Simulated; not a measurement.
# The cost of calculations on C3H10B2O

C3H10B2O (SMILES BOBC(C)C) has 16 atoms, and is taken here as neutral and with spin multiplicity 3, which need not be its ground state. A run at the CCSD(T)/def2-SVP level (134 basis functions) took 57 s, on 4 threads of an Arm Neoverse V2. Every run below took under a minute.

Neighbour distances include: B–O 1.33 to 1.35 Å, C–C 1.50 Å, B–C 1.91 Å, C–H 1.10 to 1.11 Å. Single points, computed with an electronic-structure code. Settings: unrestricted. Hardware for each run: 4 threads of an Arm Neoverse V2.

| Method | Basis | Energy (hartree) | Correlation energy (hartree) | Wall time | Notes |
| --- | --- | --- | --- | --- | --- |
| MP2 | def2-TZVPP (326 functions) | −244.62854 | −0.93958 | 7.8 s | 6 frozen orbitals |
| CCSD(T) | def2-SVP (134 functions) | −244.27979 | −0.86508 | 57 s | 6 frozen orbitals |

No ratio is drawn from the two times, since the runs differ in settings.

Another geometry was used too. Neighbour distances include: B–O 1.33 to 1.34 Å, C–C 1.52 to 1.53 Å, B–C 1.58 Å, C–H 1.10 to 1.11 Å. Single point, run with an electronic-structure code. Settings: def2-SVPD (203 functions); unrestricted. PBE0 took 11 s on 4 threads of an Arm Neoverse V2. Result: energy −244.65880 hartree.

The CCSD(T)/def2-SVP run was launched with `dft run input.yaml --threads 4 --pin off --max-ram 7830MiB --events-out events.jsonl --progress --plain --runs-dir runs`.

Each time is the wall time of a single run on a shared host, where other jobs can slow it. The times of the program are those of a development build of December 2026. Unless noted, its times include a search for a lower state from other starts. The results hold for the settings shown, and need not be converged.
